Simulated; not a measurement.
Timings for CH3ClF2Hf: LDA, CCSD(T) and more

CH3ClF2Hf (SMILES [CH3][Hf]([F])([F])[Cl]) has 8 atoms, and is taken here as neutral and with spin multiplicity 1. A run at the CCSD(T)/def2-TZVPP level (233 basis functions) finished in 2.5 s, on one NVIDIA H100 GPU and 2 threads of an AMD EPYC 7R13 (Zen 3). Every run below took under a minute.

Neighbour distances: Hf–Cl 2.35 Å, Hf–F 1.89 Å, Hf–C 2.19 Å, C–H 1.10 Å. Single points, computed with an electronic-structure code. Settings: core potential.

Method        Basis                       Energy (hartree)  Correlation energy (hartree)  HOMO–LUMO gap (eV)  Dipole (D)  Wall time  Hardware                                            Notes
LDA           def2-TZVPP (233 functions)  −744.95590        –                             4.99                –           2.1 s      2 threads, AMD EPYC 7R13 (Zen 3)
BLYP-D4       def2-TZVPP (233 functions)  −748.16245        –                             5.09                –           2.8 s      2 threads, AMD EPYC 7R13 (Zen 3)
B97M-V        def2-TZVPP (233 functions)  −748.02842        –                             5.74                –           12 s       2 threads, AMD EPYC 7R13 (Zen 3)
r²SCAN-D4     def2-TZVPP (233 functions)  −748.10000        –                             5.64                1.13        6.5 s      2 threads, AMD EPYC 7R13 (Zen 3)                    also forces
CAM-B3LYP-D4  def2-TZVPP (233 functions)  −748.11922        –                             9.88                –           4.5 s      2 threads, AMD EPYC 7R13 (Zen 3)
HSE06-D4      def2-TZVPP (233 functions)  −747.78589        –                             6.57                –           4.5 s      2 threads, AMD EPYC 7R13 (Zen 3)
PBE0-D4       def2-TZVPP (233 functions)  −747.80562        –                             7.35                –           3.9 s      2 threads, AMD EPYC 7R13 (Zen 3)
B2PLYP        def2-TZVPP (233 functions)  −747.83491        –                             –                   –           7.0 s      2 threads, AMD EPYC 7R13 (Zen 3)                    8 frozen orbitals
MP2           def2-QZVPP (412 functions)  −747.20605        −1.31645                      –                   –           2.3 s      1 × NVIDIA H100 + 2 threads, AMD EPYC 7R13 (Zen 3)  8 frozen orbitals
RPA@PBE       def2-TZVPP (233 functions)  −747.61309        −1.82758                      –                   –           8.5 s      2 threads, AMD EPYC 7R13 (Zen 3)                    8 frozen orbitals
CCSD(T)       def2-TZVPP (233 functions)  −747.11974        −1.25485                      –                   –           2.5 s      1 × NVIDIA H100 + 2 threads, AMD EPYC 7R13 (Zen 3)  8 frozen orbitals

On like hardware and at like settings, PBE0-D4/def2-TZVPP took about 1.9 times as long as LDA/def2-TZVPP, B2PLYP/def2-TZVPP about 3.4 times and RPA@PBE/def2-TZVPP about 4.1 times. No ratio to LDA/def2-TZVPP is drawn for r²SCAN-D4/def2-TZVPP, MP2/def2-QZVPP or CCSD(T)/def2-TZVPP, since the runs differ in hardware or settings.

The CCSD(T)/def2-TZVPP run was launched with:
    dft run in.yaml --threads 2 --pin off --events-out ev --progress --plain --max-ram 32768MiB --backend cuda --devices 0, --max-vram 18GiB

Times are wall-clock times, each measured once on a host shared with other jobs, which makes it rough. Other jobs may have used the GPU too. The times of the program are those of a development build of December 2026. Unless noted, its times include a search for a lower state from other starts. Results belong to these settings; their convergence is not shown here.
